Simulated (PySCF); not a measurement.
# Timings for C3H13NOSi2: OPBE and PBE0

C3H13NOSi2 (SMILES CC(C)O[SiH](N)[SiH3]) has 20 atoms, and is taken here as neutral and with spin multiplicity 1. A TDDFT calculation at the PBE0/def2-SVPD level (255 basis functions) needed 88 s in PySCF, on 1 thread of an Arm Neoverse N1.

Neighbour distances include: Si–Si 2.29 Å, Si–O 1.62 Å, Si–N 1.74 Å, C–O 1.41 Å. TDDFT calculations with polarisability, computed with PySCF 2.14.0 (with in-house routines). Settings: def2-SVPD (255 functions); density fitting. Each one ran with 1 thread of an Arm Neoverse N1.

| Method | Lowest singlet excitation (eV) | HOMO–LUMO gap (eV) | Wall time | Notes |
| --- | --- | --- | --- | --- |
| OPBE | 5.42 | 5.24 | 77 s | 1 singlet; Tamm–Dancoff |
| PBE0 | 5.90 | 7.18 | 88 s | 6 singlets and 2 triplets |

No cost ratio is given, since the runs differ in settings.

Times are wall-clock times, each measured once on a shared host, where other jobs can slow it. The results hold for the settings shown, and need not be converged.
